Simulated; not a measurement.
# How long does CCSD(T) take for C4H2Li?

C4H2Li (SMILES [Li][C]=C=C=C) has 7 atoms, and is taken here as neutral and with spin multiplicity 2. A run at the CCSD(T)/def2-SVP level (75 basis functions) finished in 15 s, on 1 thread of an Arm Neoverse V1.

Neighbour distances: C–C 1.28 to 1.33 Å, Li–C 1.88 Å, C–H 1.11 Å. Single points, run with an electronic-structure code. Settings: unrestricted. Each run used 1 thread of an Arm Neoverse V1.

| Method | Basis | Energy (hartree) | Correlation energy (hartree) | Dipole (D) | Wall time | Notes |
| --- | --- | --- | --- | --- | --- | --- |
| PBE0 | def2-TZVPD (183 functions) | −160.84996 | – | 7.08 | 14 s | also forces |
| MP2 | def2-TZVPP (171 functions) | −160.59899 | −0.57239 | – | 9.3 s | 4 frozen orbitals |
| CCSD(T) | def2-SVP (75 functions) | −160.37650 | −0.52478 | – | 15 s | 4 frozen orbitals |

No ratio to PBE0/def2-TZVPD is drawn for MP2/def2-TZVPP or CCSD(T)/def2-SVP, since the runs differ in settings. ⟨S²⟩ of the unrestricted determinant reaches 1.51, against 0.75 for a pure spin state. The T1 diagnostic reaches 0.057, so coupled cluster is less dependable here than usual.

Another geometry was used too. Neighbour distances: C–C 1.25 to 1.31 Å, Li–C 1.84 Å, C–H 1.08 Å. Single point, run with an electronic-structure code. Settings: def2-SVP (75 functions); unrestricted; no search from other starts. r²SCAN-D4 took 4.5 s on 1 thread of an Arm Neoverse V1. Result: energy −160.79145 hartree.

The CCSD(T)/def2-SVP run was launched with `dft run input.yaml --threads 1 --pin off --max-ram 2610MiB --events-out events.jsonl --progress --plain --runs-dir runs`.

Each time is the wall time of a single run on a host shared with other jobs, which makes it rough. The times of the program are those of a development build of December 2026. Unless noted, its times include a search for a lower state from other starts. Results belong to these settings; their convergence is not shown here.
